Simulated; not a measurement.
# What PBE and r²SCAN50 cost for C3H8S2

C3H8S2 has 13 atoms, and is taken here with a charge of +1 and with spin multiplicity 2. A run at the r²SCAN50-D3(BJ)/cc-pVTZ level (270 basis functions) took 8.5 s, on 4 threads of an AMD EPYC 9R45 (Zen 5). Every run below took under ten seconds.

Neighbour distances: C–S 1.80 to 1.81 Å, C–C 1.52 Å, S–H 1.35 Å, C–H 1.09 to 1.10 Å. Single points with forces, run with an electronic-structure code. Settings: unrestricted. Each one ran with 4 threads of an AMD EPYC 9R45 (Zen 5).
- PBE (6-31G*, 94 functions; no search from other starts; scalar-relativistic): 0.75 s; energy −916.62733 hartree
- r²SCAN50-D3(BJ) (cc-pVTZ, 270 functions): 8.5 s; energy −915.11594 hartree

No ratio is drawn from the two times, since the runs differ in settings.

The r²SCAN50-D3(BJ)/cc-pVTZ run was launched with `dft run in.yaml --threads 4 --pin off --events-out ev --progress --plain --max-ram 10444MiB`.

Times are wall-clock times, each measured once on a shared host, where other jobs can slow it. The program was a development build of December 2026, and later builds may differ in speed. Unless noted, its times include a search for a lower state from other starts. The results hold for the settings shown, and need not be converged.
